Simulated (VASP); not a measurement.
# How long does PBE0 take for LiY?

The system is a crystal of composition LiY. A run at the PBE0 level (2 atoms, 5×5×3 k mesh) took 7.3 min in VASP, with 1 MPI rank on an AMD EPYC 7R13 (Zen 3).

Cell: 2 atoms, space group P6mm, edges of 3.083, 3.083 and 4.528 Å, angles of 90°, 90° and 120°, 18.64 Å³ per atom. Single points with forces and stress, run with VASP 6.6.1. Settings: plane waves to 520 eV with PAW (Li_sv, Y_sv). Each run used 1 MPI rank on an AMD EPYC 7R13 (Zen 3).

| Method | k mesh | Gap (eV) | Largest force (eV/Å) | Wall time | Notes |
| --- | --- | --- | --- | --- | --- |
| PBEsol+SOC | 8×8×5 | – | 0.632 | 89 s | noncollinear spin; also populations |
| PBE0 | 5×5×3 | none | 0.549 | 7.3 min | no spin polarisation |

No cost ratio is given, since the runs differ in settings. The forces show that the atoms are well away from equilibrium. The time of PBE0 includes a first step with PBE, which took 6.0 s.

Each step of the PBE0 run was launched with `mpirun -np 1 vasp_std > vasp.out`.

Times are wall-clock times, each measured once on a shared host, where other jobs can slow it. The 5×5×3 mesh is coarse, and a denser one would cost more. The results hold for the settings shown, and need not be converged.
